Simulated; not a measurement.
C2H7LiN2: results and run times by method

C2H7LiN2 has 12 atoms, and is taken here as neutral and with spin multiplicity 1. A run at the CCSD(T)/def2-SVP level (100 basis functions) took 32 s, on 2 threads of an AMD EPYC (Zen 3). Every run below took under a minute.

Neighbour distances include: C–N 1.42 to 1.50 Å, C–C 1.53 Å, Li–N 1.76 to 2.00 Å, Li–C 2.34 Å. Single points, computed with an electronic-structure code. Each one ran with 2 threads of an AMD EPYC (Zen 3).

Method   Basis                       Energy (hartree)  Correlation energy (hartree)  HOMO–LUMO gap (eV)  Dipole (D)  Wall time  Notes
PBE0     def2-TZVPD (228 functions)  −197.29625        –                             3.99                3.57        24 s       also forces
MP2      def2-TZVPP (241 functions)  −197.07119        −0.83264                      –                   –           22 s       4 frozen orbitals
CCSD(T)  def2-SVP (100 functions)    −196.73013        −0.71263                      –                   –           32 s       4 frozen orbitals

No ratio to PBE0/def2-TZVPD is drawn for MP2/def2-TZVPP or CCSD(T)/def2-SVP, since the runs differ in settings.

Another geometry was used too. Neighbour distances include: C–N 1.41 to 1.51 Å, C–C 1.53 Å, Li–N 1.77 to 2.18 Å, Li–C 2.26 Å. Single point, run with an electronic-structure code. Settings: def2-SVP (100 functions); no search from other starts. r²SCAN-D4 took 5.1 s on 2 threads of an AMD EPYC (Zen 3). Result: energy −197.19079 hartree.

The CCSD(T)/def2-SVP run was launched with:
    dft run input.yaml --threads 2 --pin off --max-ram 4350MiB --events-out events.jsonl --progress --plain --runs-dir runs

Times are wall-clock times, each measured once on a host shared with other jobs, which makes it rough. The program was a development build of December 2026, and later builds may differ in speed. Unless noted, its times include a search for a lower state from other starts. Results belong to these settings; their convergence is not shown here.
